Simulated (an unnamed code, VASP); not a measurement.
What HSE06 cost for Mg4Sn4O8F8

The system is an interface cell of composition Mg4Sn4O8F8. A run at the HSE06 level (24 atoms, 4×4×2 k mesh) took 9.8 s in the unnamed code, on one NVIDIA H100 GPU and 4 threads of an AMD EPYC 7R13 (Zen 3).

Cell: 24 atoms, edges of 4.697, 4.697 and 12.734 Å, angles of 90°. Single points, run with the unnamed code. Settings: no spin polarisation. Each one ran with one NVIDIA H100 GPU and 4 threads of an AMD EPYC 7R13 (Zen 3).

Method  Basis                         k mesh  Gap (eV)  Largest force (eV/Å)  Wall time  Notes
r²SCAN  PAW (an earlier set), 500 eV  6×6×2   2.60      0.272                 2.8 s      also forces
HSE06   PAW (an earlier set), 420 eV  4×4×2   3.69      –                     9.8 s

No cost ratio is given, since the runs differ in settings.

Another structure of this composition: 24 atoms, edges of 4.822, 4.822 and 12.569 Å, angles of 90°. Single points with forces and stress, computed with VASP 6.6.1. Settings: a 6×6×2 k mesh; no spin polarisation. Each one ran with 1 MPI rank on an Intel Xeon.

Method  Basis                         Gap (eV)  Largest force (eV/Å)  Notes
PBE     PAW (F, Mg, O, Sn_d), 520 eV  1.57      0.075                 also fields on a grid
r²SCAN  PAW (F, Mg, O, Sn_d), 580 eV  2.23      0.127

r²SCAN includes a first step with PBE.

Each step of the r²SCAN (VASP) run was launched with:
    mpirun -np 1 vasp_std > vasp.out

Times are wall-clock times, each measured once on a shared host, where other jobs can slow it. Other jobs may have used the GPU too. The times of the unnamed code are those of a development build of December 2026. Gaps lie between the cell's highest filled and lowest empty level on the k mesh. Results belong to these settings; their convergence is not shown here.
